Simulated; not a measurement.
# The cost of calculations on C2H6ClFOSi

C2H6ClFOSi has 12 atoms, and is taken here with a charge of +1 and with spin multiplicity 2. A run at the CCSD(T)/def2-TZVPP level (292 basis functions) needed 3.7 min, on one NVIDIA H100 GPU and 1 thread of an AMD EPYC 7R13 (Zen 3). Every run below took under five minutes.

Neighbour distances include: Si–Cl 2.05 Å, Si–F 1.61 Å, Si–O 1.63 Å, C–O 1.42 Å. The geometry need not be a minimum. Single points, computed with an electronic-structure code. Settings: unrestricted. Hardware for each run: one NVIDIA H100 GPU and 1 thread of an AMD EPYC 7R13 (Zen 3).

| Method | Basis | Energy (hartree) | Correlation energy (hartree) | Wall time | Notes |
| --- | --- | --- | --- | --- | --- |
| PBE | def2-TZVP (234 functions) | −1003.87453 | – | 7.5 s |  |
| r²SCAN | def2-TZVP (234 functions) | −1004.31234 | – | 8.0 s |  |
| B3LYP | def2-TZVP (234 functions) | −1004.52432 | – | 5.5 s |  |
| PBE0 | def2-TZVP (234 functions) | −1003.93525 | – | 6.5 s |  |
| ωB97M-V | def2-TZVP (234 functions) | −1004.34168 | – | 15 s |  |
| B2PLYP | def2-TZVP (234 functions) | −1004.04449 | – | 12 s | 14 frozen orbitals |
| MP2 | def2-QZVPP (548 functions) | −1003.10291 | −1.17190 | 26 s | 14 frozen orbitals |
| CCSD(T) | def2-TZVPP (292 functions) | −1003.08661 | −1.19036 | 3.7 min | 14 frozen orbitals |

No ratio to PBE/def2-TZVP is drawn for the higher levels, because of different settings or searches for a lower state.

The CCSD(T)/def2-TZVPP run was launched with `dft run in.yaml --threads 1 --pin off --events-out ev --progress --plain --max-ram 16896MiB --backend cuda --devices 0, --max-vram 18GiB`.

Times are wall-clock times, each measured once on a shared host, where other jobs can slow it. Other jobs may have used the GPU too. The times of the program are those of a development build of December 2026. Unless noted, its times include a search for a lower state from other starts. Results belong to these settings; their convergence is not shown here.
